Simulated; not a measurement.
Sr2Se: results and run times by method

Sr2Se has 3 atoms, and is taken here with a charge of +1 and with spin multiplicity 2. A run at the CCSD(T)/def2-TZVPP level (128 basis functions) needed 28 s, on 4 threads of an Arm Neoverse V1, building on an earlier run.

Neighbour distances: Sr–Sr 3.68 Å, Sr–Se 2.78 Å. Single points, computed with an electronic-structure code. Settings: unrestricted; core potential. Hardware for each run: 4 threads of an Arm Neoverse V1.

Method     Basis                       Energy (hartree)  Correlation energy (hartree)  Wall time  Notes
PBE-D4     def2-TZVP (114 functions)   −2462.51829       –                             2.3 s      no search from other starts; started from an earlier run
r²SCAN-D4  def2-TZVP (114 functions)   −2462.89436       –                             6.0 s      no search from other starts; started from an earlier run
PBE0-D4    def2-TZVP (114 functions)   −2462.58257       –                             3.5 s
CCSD(T)    def2-TZVPP (128 functions)  −2461.19961       −0.70423                      28 s       9 frozen orbitals; no search from other starts; started from an earlier run

No ratio to PBE-D4/def2-TZVP is drawn for r²SCAN-D4/def2-TZVP, PBE0-D4/def2-TZVP or CCSD(T)/def2-TZVPP, because of different settings or a start from an earlier run.

The CCSD(T)/def2-TZVPP run was launched with:
    dft run in.yaml --threads 4 --pin off --events-out ev --progress --plain --max-ram 3916MiB

Each time is the wall time of a single run on a shared host, where other jobs can slow it. The program was a development build of December 2026, and later builds may differ in speed. Unless noted, its times include a search for a lower state from other starts. The results hold for the settings shown, and need not be converged.
